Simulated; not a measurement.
# What PBEsol and r²SCAN cost for RbSb2

The system is a crystal of composition RbSb2. A relaxation of cell and atoms at the r²SCAN+rVV10 level (6 atoms, 4×4×4 k mesh) took 68 s, on 2 threads of an AMD EPYC 9R45 (Zen 5).

Starting cell: 6 atoms, space group P4_2/mnm, edges of 6.660, 6.660 and 7.089 Å, angles of 90°, 52.41 Å³ per atom. Relaxation of cell and atoms, run with an electronic-structure code. Further output: fields on a grid. Settings: plane waves to 500 eV with PAW; a 4×4×4 k mesh; no spin polarisation. r²SCAN+rVV10 took 68 s on 2 threads of an AMD EPYC 9R45 (Zen 5). Result: relaxed volume 53.45 Å³/atom, no gap.

Starting cell: 6 atoms, space group P4_2/mnm, edges of 7.203, 7.203 and 4.815 Å, angles of 90°, 41.63 Å³ per atom. Relaxation of cell and atoms, run with an electronic-structure code. Settings: plane waves to 420 eV with PAW; a 4×4×4 k mesh; no spin polarisation. PBEsol took 41 s on 2 threads of an AMD EPYC 9R45 (Zen 5). Result: relaxed volume 52.41 Å³/atom, no gap.

The r²SCAN+rVV10 run was launched with `dft run input.yaml --threads 2 --pin off --max-ram 2211MiB --backend cpu --events-out ev --progress --plain --runs-dir out`.

Each time is the wall time of a single run on a shared host, where other jobs can slow it. The times of the program are those of a development build of December 2026. Results belong to these settings; their convergence is not shown here.
